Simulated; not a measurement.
# Cr2CuSe4: results and run times by method

The system is a crystal of composition Cr2CuSe4. A run at the r²SCAN level (14 atoms, 6×6×6 k mesh) needed 11 s, on 4 threads of an AMD EPYC 9R45 (Zen 5). Every run below took under a minute.

Cell: 14 atoms, space group Fd-3m, edges of 7.309 Å, angles of 60°, 19.72 Å³ per atom. Single points with forces and stress, run with an electronic-structure code.

| Method | Basis | k mesh | Gap (eV) | Pressure (GPa) | Largest force (eV/Å) | Net moment (μB) | Wall time | Hardware | Notes |
| --- | --- | --- | --- | --- | --- | --- | --- | --- | --- |
| PBE+U | PAW, 420 eV | 4×4×4 | none | 5.3 | 0.361 | 11.01 | 40 s | 8 threads, Intel Xeon at 2.5 GHz (Skylake/Cascade Lake) | U = 3.7 eV on Cr; spin-polarised; started from an earlier run; also populations |
| r²SCAN | PAW (an earlier set), 500 eV | 6×6×6 | none | −5.4 | 0.126 | – | 11 s | 4 threads, AMD EPYC 9R45 (Zen 5) | no spin polarisation |

No ratio is drawn from the two times, since the runs differ in hardware and settings.

The r²SCAN run was launched with `dft run input.yaml --threads 4 --pin off --max-ram 10240MiB --backend cpu --events-out ev --progress --plain --runs-dir out`.

Times are wall-clock times, each measured once on a host shared with other jobs, which makes it rough. The program was a development build of December 2026, and later builds may differ in speed. The results hold for the settings shown, and need not be converged.
